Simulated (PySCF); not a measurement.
# Timings for C3H4N2S: ωB97X and PBE0

C3H4N2S (SMILES C=C1N=CNS1) has 10 atoms, and is taken here as neutral and with spin multiplicity 1. An NMR calculation at the PBE0/pcSseg-1 level (129 basis functions) finished in 9.5 s in PySCF, on 1 thread of an Intel Xeon Platinum 8488C (Sapphire Rapids). Every run below took under a minute.

Neighbour distances include: N–S 1.73 Å, C–S 1.81 Å, C–N 1.28 to 1.39 Å, C–C 1.34 Å. NMR calculation, computed with PySCF 2.14.0 (with in-house routines). Settings: pcSseg-1 (129 functions); density fitting. PBE0 took 9.5 s on 1 thread of an Intel Xeon Platinum 8488C (Sapphire Rapids). Result: mean C shielding 46.5 ppm, mean H shielding 26.07 ppm, HOMO–LUMO gap 4.93 eV.

The geometry is the same as above. Single point, computed with PySCF 2.14.0 (with in-house routines). Settings: def2-TZVP (216 functions); density fitting; continuum solvent, toluene. ωB97X-D3(BJ) took 13 s on 1 thread of an Intel Xeon Platinum 8488C (Sapphire Rapids). Result: energy −624.57299 hartree, HOMO–LUMO gap 9.24 eV, dipole 3.86 D.

Each time is the wall time of a single run on a shared host, where other jobs can slow it. The results hold for the settings shown, and need not be converged.
